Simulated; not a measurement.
The cost of calculations on B8P8

B8P8 has 16 atoms, and is taken here as neutral and with spin multiplicity 1. A run at the PBE0-D4/def2-SVP level (256 basis functions) took 16 s, on 4 threads of an Arm Neoverse V2, building on an earlier run. Every run below took under a minute.

Neighbour distances: P–P 2.29 to 2.45 Å, B–P 1.76 to 2.33 Å, B–B 1.62 to 1.87 Å. Single points, computed with an electronic-structure code. Settings: def2-SVP (256 functions); no search from other starts; started from an earlier run. Each run used 4 threads of an Arm Neoverse V2.

Method     Energy (hartree)  HOMO–LUMO gap (eV)  Dipole (D)  Wall time  Notes
PBE-D4     −2927.17121       0.92                1.54        8.5 s      also forces
r²SCAN-D4  −2928.33890       1.08                –           16 s
PBE0-D4    −2927.39481       2.28                –           16 s

No ratio to PBE-D4 is drawn for r²SCAN-D4 or PBE0-D4, since the runs differ in settings.

The PBE0-D4 run was launched with:
    dft run in.yaml --threads 4 --pin off --events-out ev --progress --plain --max-ram 6963MiB

Times are wall-clock times, each measured once on a shared host, where other jobs can slow it. The program was a development build of December 2026, and later builds may differ in speed. Results belong to these settings; their convergence is not shown here.
